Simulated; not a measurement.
# How long does RPA@PBE take for Au4Si2?

Au4Si2 has 6 atoms, and is taken here with a charge of −1 and with spin multiplicity 2. A run at the RPA@PBE/def2-TZVPD level (258 basis functions) needed 30 s, on 4 threads of an Arm Neoverse V1, building on an earlier run.

Neighbour distances: Au–Au 2.60 Å, Au–Si 2.29 to 2.49 Å, Si–Si 2.33 Å. Single points, computed with an electronic-structure code. Settings: def2-TZVPD (258 functions); unrestricted; no search from other starts; core potential; started from an earlier run. Hardware for each run: 4 threads of an Arm Neoverse V1.

| Method | Energy (hartree) | Correlation energy (hartree) | Wall time | Notes |
| --- | --- | --- | --- | --- |
| PBE-D4 | −1122.06628 | – | 12 s | also forces |
| r²SCAN-D4 | −1122.34949 | – | 29 s |  |
| HF | −1117.14022 | – | 1.8 min |  |
| PBE0-D4 | −1121.89716 | – | 32 s |  |
| r²SCAN0-D4 | −1122.07710 | – | 49 s |  |
| MP2 | −1119.21529 | −2.07506 | 29 s | 10 frozen orbitals |
| RPA@PBE | −1119.68593 | −2.67130 | 30 s | 10 frozen orbitals |

No ratio to PBE-D4 is drawn for the higher levels, since the runs differ in settings.

The RPA@PBE run was launched with `dft run in.yaml --threads 4 --pin off --events-out ev --progress --plain --max-ram 4787MiB`.

Times are wall-clock times, each measured once on a host shared with other jobs, which makes it rough. The times of the program are those of a development build of December 2026. The results hold for the settings shown, and need not be converged.
